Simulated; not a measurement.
# Al32CO47: results and run times by method

The system is a supercell of composition Al32CO47. A run at the HSE06 level (80 atoms, 1×1×1 k mesh) needed 25 s, on one NVIDIA H100 GPU and 4 threads of an AMD EPYC 7R13 (Zen 3), building on an earlier run. Every run below took under a minute.

Cell: 80 atoms, edges of 10.361 Å, angles of 55.3°, 8.76 Å³ per atom. Single points with forces, run with an electronic-structure code. Settings: spin-polarised; total moment held. Each run used one NVIDIA H100 GPU and 4 threads of an AMD EPYC 7R13 (Zen 3).

| Method | Basis | k mesh | Gap (eV) | Largest force (eV/Å) | Net moment (μB) | Wall time | Notes |
| --- | --- | --- | --- | --- | --- | --- | --- |
| PBE | PAW (an earlier set), 420 eV | 2×2×2 shifted | 1.07 | 0.042 | 2.00 | 12 s | started from an earlier run; also populations, field gradients and analysis of states |
| r²SCAN | PAW (an earlier set), 500 eV | 1×1×1 | 1.84 | 0.208 | 2.00 | 5.7 s |  |
| HSE06 | PAW (an earlier set), 420 eV | 1×1×1 | 2.85 | 0.331 | 2.00 | 25 s | started from an earlier run; also populations, field gradients and analysis of states |

No ratio to PBE is drawn for r²SCAN or HSE06, since the runs differ in settings.

Each time is the wall time of a single run on a shared host, where other jobs can slow it. Other jobs may have used the GPU too. The program was a development build of December 2026, and later builds may differ in speed. With spin, its times can include a search for a lower state. Gaps lie between the cell's highest filled and lowest empty level on the k mesh. The 1×1×1 mesh is coarse, and a denser one would cost more. The results hold for the settings shown, and need not be converged.
